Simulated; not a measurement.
# Ge2Cl4: results and run times by method

Ge2Cl4 has 6 atoms, and is taken here with a charge of −1 and with spin multiplicity 2. A run at the PBE0-D4/def2-TZVPD level (292 basis functions) took 23 s, on 4 threads of an Arm Neoverse V2. Every run below took under a minute.

Neighbour distances: Ge–Cl 2.21 to 2.52 Å. Single points, computed with an electronic-structure code. Settings: def2-TZVPD (292 functions); unrestricted; no search from other starts. Each one ran with 4 threads of an Arm Neoverse V2.
- PBE-D4 (started from an earlier run): 9.5 s; energy −5993.75352 hartree
- B97M-V (started from an earlier run): 33 s; energy −5993.84102 hartree
- PBE0-D4: 23 s; energy −5993.98512 hartree

No ratio to PBE-D4 is drawn for B97M-V or PBE0-D4, because of different settings or a start from an earlier run. The highest filled level lies above zero in at least one run, where the extra charge is then held only by the finite basis.

The PBE0-D4 run was launched with `dft run in.yaml --threads 4 --pin off --events-out ev --progress --plain --max-ram 4787MiB`.

Times are wall-clock times, each measured once on a shared host, where other jobs can slow it. The times of the program are those of a development build of December 2026. Results belong to these settings; their convergence is not shown here.
